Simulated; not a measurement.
# C3H6FN at 11 levels of theory: results, times and hardware

C3H6FN (SMILES CCN=CF) has 11 atoms, and is taken here as neutral and with spin multiplicity 1. A run at the CCSD(T)/def2-TZVPP level (239 basis functions) took 36 s, on 4 threads of an AMD EPYC 9R45 (Zen 5). Every run below took under a minute.

Neighbour distances: C–F 1.35 Å, C–N 1.24 to 1.45 Å, C–C 1.52 Å, C–H 1.09 Å. Single points, run with an electronic-structure code. Hardware for each run: 4 threads of an AMD EPYC 9R45 (Zen 5).

| Method | Basis | Energy (hartree) | Correlation energy (hartree) | HOMO–LUMO gap (eV) | Dipole (D) | Wall time | Notes |
| --- | --- | --- | --- | --- | --- | --- | --- |
| LDA | def2-TZVPP (239 functions) | −270.43315 | – | 5.30 | – | 0.50 s |  |
| revPBE-D4 | def2-TZVPP (239 functions) | −272.55746 | – | 5.49 | – | 0.70 s |  |
| B97M-V | def2-TZVPP (239 functions) | −272.57453 | – | 6.27 | – | 2.3 s |  |
| r²SCAN-D4 | def2-TZVPP (239 functions) | −272.47471 | – | 6.02 | 0.30 | 1.3 s | also forces |
| HSE06-D4 | def2-TZVPP (239 functions) | −272.30546 | – | 7.29 | – | 1.0 s |  |
| LC-ωPBE | def2-TZVPP (239 functions) | −272.45215 | – | 13.31 | – | 0.85 s |  |
| PBE0-D4 | def2-TZVPP (239 functions) | −272.31971 | – | 8.08 | – | 0.90 s |  |
| PBE-QIDH | def2-TZVPP (239 functions) | −272.27516 | – | – | – | 1.8 s | 5 frozen orbitals |
| MP2 | def2-QZVPP (465 functions) | −272.11430 | −1.02542 | – | – | 7.0 s | 5 frozen orbitals |
| RPA@PBE | def2-TZVPP (239 functions) | −272.54657 | −1.52631 | – | – | 1.6 s | 5 frozen orbitals |
| CCSD(T) | def2-TZVPP (239 functions) | −272.10248 | −1.02587 | – | – | 36 s | 5 frozen orbitals |

At the same numerical settings on the same kind of machine, PBE-QIDH/def2-TZVPP took about 0.78 times as long as B97M-V/def2-TZVPP, RPA@PBE/def2-TZVPP about 0.72 times and CCSD(T)/def2-TZVPP about 15 times. A ratio under one can come from fewer iterations or a quieter host. No ratio to B97M-V/def2-TZVPP is drawn for LC-ωPBE/def2-TZVPP, PBE0-D4/def2-TZVPP or MP2/def2-QZVPP, because of different settings or a very short run.

The CCSD(T)/def2-TZVPP run was launched with `dft run in.yaml --threads 4 --pin off --events-out ev --progress --plain --max-ram 10444MiB`.

Times are wall-clock times, each measured once on a host shared with other jobs, which makes it rough. The program was a development build of December 2026, and later builds may differ in speed. Unless noted, its times include a search for a lower state from other starts. The results hold for the settings shown, and need not be converged.
